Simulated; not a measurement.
Mo32S64O at 3 levels of theory: results, times and hardware

The system is a supercell of composition Mo32S64O. A run at the HSE06 level (97 atoms, 1×1×1 shifted k mesh) took 38 s, on one NVIDIA H100 GPU and 4 threads of an AMD EPYC 7R13 (Zen 3), building on an earlier run. Every run below took under a minute.

Cell: 97 atoms, edges of 12.489, 12.489 and 12.083 Å, angles of 90°, 90° and 120°, 16.83 Å³ per atom. Single points with forces, computed with an electronic-structure code. Settings: no spin polarisation. Hardware for each run: one NVIDIA H100 GPU and 4 threads of an AMD EPYC 7R13 (Zen 3).

Method  Basis                         k mesh         Gap (eV)  Largest force (eV/Å)  Wall time  Notes
PBE     PAW (an earlier set), 420 eV  2×2×2 shifted  1.08      0.027                 18 s       started from an earlier run; also populations and analysis of states
r²SCAN  PAW (an earlier set), 500 eV  1×1×1 shifted  1.42      0.807                 7.2 s
HSE06   PAW (an earlier set), 420 eV  1×1×1 shifted  1.89      1.242                 38 s       started from an earlier run; also populations and analysis of states

No ratio to PBE is drawn for r²SCAN or HSE06, since the runs differ in settings.

Times are wall-clock times, each measured once on a host shared with other jobs, which makes it rough. Other jobs may have used the GPU too. The program was a development build of December 2026, and later builds may differ in speed. Gaps lie between the cell's highest filled and lowest empty level on the k mesh. Results belong to these settings; their convergence is not shown here.
